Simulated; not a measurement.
# Timings for C3H12OSiSn: PBE, PBE0 and more

C3H12OSiSn has 18 atoms, and is taken here as neutral and with spin multiplicity 3, which need not be its ground state. A run at the PBE0-D4/def2-TZVP level (283 basis functions) finished in 5.5 s, on one NVIDIA H100 GPU and 2 threads of an AMD EPYC 7R13 (Zen 3).

Neighbour distances include: Sn–O 1.98 Å, Si–O 1.67 Å, Si–C 1.87 to 1.88 Å, Sn–H 1.71 to 1.72 Å. Single points, run with an electronic-structure code. Settings: def2-TZVP (283 functions); unrestricted; no search from other starts; core potential. Each one ran with one NVIDIA H100 GPU and 2 threads of an AMD EPYC 7R13 (Zen 3).
- PBE-D4 (started from an earlier run): 3.9 s; energy −700.12758 hartree
- r²SCAN-D4 (started from an earlier run): 4.8 s; energy −700.46916 hartree
- PBE0-D4: 5.5 s; energy −700.17702 hartree

No ratio to PBE-D4 is drawn for r²SCAN-D4 or PBE0-D4, because of different settings or a start from an earlier run.

The PBE0-D4 run was launched with `dft run in.yaml --threads 2 --pin off --events-out ev --progress --plain --max-ram 22528MiB --backend cuda --devices 0, --max-vram 18GiB`.

Times are wall-clock times, each measured once on a host shared with other jobs, which makes it rough. Other jobs may have used the GPU too. The program was a development build of December 2026, and later builds may differ in speed. The results hold for the settings shown, and need not be converged.
